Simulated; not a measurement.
# What PBE and r²SCAN cost for BaGe2

The system is a crystal of composition BaGe2. A relaxation of cell and atoms at the r²SCAN level (6 atoms, 8×8×8 k mesh) needed 98 s, on 2 threads of an Intel Xeon Platinum 8375C (Ice Lake). Every run below took under five minutes.

Starting cell: 6 atoms, space group I4_1/amd, edges of 8.103 Å, angles of 145.8°, 145.8° and 49.2°, 27.93 Å³ per atom. Relaxations of cell and atoms, run with an electronic-structure code. Settings: no spin polarisation.
- PBE (plane waves to 420 eV with PAW (an earlier set); 8×8×8 mesh): 54 s on 2 threads of an Arm Neoverse V2; relaxed volume 28.77 Å³/atom, no gap
- PBEsol (plane waves to 420 eV with PAW (an earlier set); 8×8×8 mesh): 61 s on 2 threads of an Arm Neoverse V2; relaxed volume 27.14 Å³/atom, no gap
- r²SCAN (plane waves to 500 eV with PAW (an earlier set); 8×8×8 mesh): 98 s on 2 threads of an Intel Xeon Platinum 8375C (Ice Lake); relaxed volume 28.24 Å³/atom, no gap
- r²SCAN (plane waves to 500 eV with PAW; 10×10×10 mesh): 1.7 min on 2 threads of an AMD EPYC 9R14 (Zen 4); relaxed volume 28.21 Å³/atom, no gap

No ratio to PBE is drawn for r²SCAN (8×8×8 mesh) or r²SCAN (10×10×10 mesh), since the runs differ in hardware and settings.

The r²SCAN (8×8×8 mesh) run was launched with `dft run input.yaml --threads 2 --pin off --max-ram 5632MiB --backend cpu --events-out ev --progress --plain --runs-dir out`.

Times are wall-clock times, each measured once on a shared host, where other jobs can slow it. The times of the program are those of a development build of December 2026. Results belong to these settings; their convergence is not shown here.
